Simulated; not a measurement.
# C8H16Cl2GeN2 at 3 levels of theory: results, times and hardware

C8H16Cl2GeN2 has 29 atoms, and is taken here as neutral and with spin multiplicity 3, which need not be its ground state. A run at the PBE0-D4/def2-SVP level (288 basis functions) finished in 55 s, on 4 threads of an Arm Neoverse V2.

Neighbour distances include: Ge–Cl 2.17 Å, Ge–N 1.80 Å, C–N 1.46 Å, C–C 1.54 Å. Single points, computed with an electronic-structure code. Settings: def2-SVP (288 functions); unrestricted; no search from other starts. Hardware for each run: 4 threads of an Arm Neoverse V2.
- PBE-D4 (started from an earlier run): 16 s; energy −3419.25482 hartree
- r²SCAN-D4 (started from an earlier run): 37 s; energy −3420.16061 hartree
- PBE0-D4: 55 s; energy −3419.42730 hartree

No ratio to PBE-D4 is drawn for r²SCAN-D4 or PBE0-D4, because of different settings or a start from an earlier run.

The PBE0-D4 run was launched with `dft run in.yaml --threads 4 --pin off --events-out ev --progress --plain --max-ram 6963MiB`.

Times are wall-clock times, each measured once on a shared host, where other jobs can slow it. The program was a development build of December 2026, and later builds may differ in speed. The results hold for the settings shown, and need not be converged.
